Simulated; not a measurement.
# What HF and r²SCAN cost for C7H8

C7H8 (SMILES C#CC(=C)C(=C)C) has 15 atoms, and is taken here as neutral and with spin multiplicity 1. A run at the r²SCAN-D4/def2-SVP level (138 basis functions) needed 3.6 s, on 2 threads of an Arm Neoverse V1.

Neighbour distances: C–C 1.20 to 1.50 Å, C–H 1.05 to 1.09 Å. Single points, computed with an electronic-structure code. Each one ran with 2 threads of an Arm Neoverse V1.

| Method | Basis | Energy (hartree) | HOMO–LUMO gap (eV) | Wall time | Notes |
| --- | --- | --- | --- | --- | --- |
| r²SCAN-D4 | def2-SVP (138 functions) | −271.07902 | 4.01 | 3.6 s | no search from other starts |
| HF | STO-3G (43 functions) | −266.32627 | – | 0.28 s |  |

No ratio is drawn from the two times, since the runs differ in settings.

The r²SCAN-D4/def2-SVP run was launched with `dft run input.yaml --threads 2 --pin off --max-ram 5220MiB --events-out events.jsonl --progress --plain --runs-dir runs`.

Each time is the wall time of a single run on a shared host, where other jobs can slow it. The program was a development build of December 2026, and later builds may differ in speed. Unless noted, its times include a search for a lower state from other starts. The results hold for the settings shown, and need not be converged.
